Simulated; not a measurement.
# Timings for C8H5NO: HF and r²SCAN

C8H5NO (SMILES C#Cc1cnccc1C=O) has 15 atoms, and is taken here as neutral and with spin multiplicity 1. A run at the r²SCAN-D4/def2-SVP level (165 basis functions) finished in 5.1 s, on 2 threads of an Intel Xeon at 2.7 GHz. Every run below took under ten seconds.

Neighbour distances: C–O 1.20 Å, C–N 1.32 Å, C–C 1.20 to 1.47 Å, C–H 1.05 to 1.11 Å. Single points, run with an electronic-structure code. Each one ran with 2 threads of an Intel Xeon at 2.7 GHz.
- r²SCAN-D4 (def2-SVP, 165 functions; no search from other starts): 5.1 s; energy −437.18069 hartree, HOMO–LUMO gap 2.98 eV
- HF (STO-3G, 55 functions): 0.94 s; energy −429.58714 hartree

No ratio is drawn from the two times, since the runs differ in settings.

The r²SCAN-D4/def2-SVP run was launched with `dft run input.yaml --threads 2 --pin off --max-ram 5220MiB --events-out events.jsonl --progress --plain --runs-dir runs`.

Times are wall-clock times, each measured once on a shared host, where other jobs can slow it. The program was a development build of December 2026, and later builds may differ in speed. Unless noted, its times include a search for a lower state from other starts. The results hold for the settings shown, and need not be converged.
